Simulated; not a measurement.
# How long does B3LYP5 take for C4H5F?

C4H5F (SMILES CC1=C(F)C1) has 10 atoms, and is taken here as neutral and with spin multiplicity 3, which need not be its ground state. A run at the B3LYP5/aug-cc-pVTZ level (345 basis functions) needed 35 s, on 2 threads of an Arm Neoverse V1. Every run below took under a minute.

Neighbour distances: C–F 1.31 Å, C–C 1.28 to 1.55 Å, C–H 1.09 Å. Single points with forces, computed with an electronic-structure code. Hardware for each run: 2 threads of an Arm Neoverse V1.
- r²SCAN (aug-cc-pVDZ, 160 functions; restricted open-shell): 30 s; energy −254.89258 hartree, dipole 1.46 D
- B3LYP5 (aug-cc-pVTZ, 345 functions; unrestricted): 35 s; energy −254.96169 hartree, dipole 1.49 D

No ratio is drawn from the two times, since the runs differ in settings.

The B3LYP5/aug-cc-pVTZ run was launched with `dft run in.yaml --threads 2 --pin off --events-out ev --progress --plain --max-ram 4352MiB`.

Each time is the wall time of a single run on a host shared with other jobs, which makes it rough. The times of the program are those of a development build of December 2026. Unless noted, its times include a search for a lower state from other starts. The results hold for the settings shown, and need not be converged.
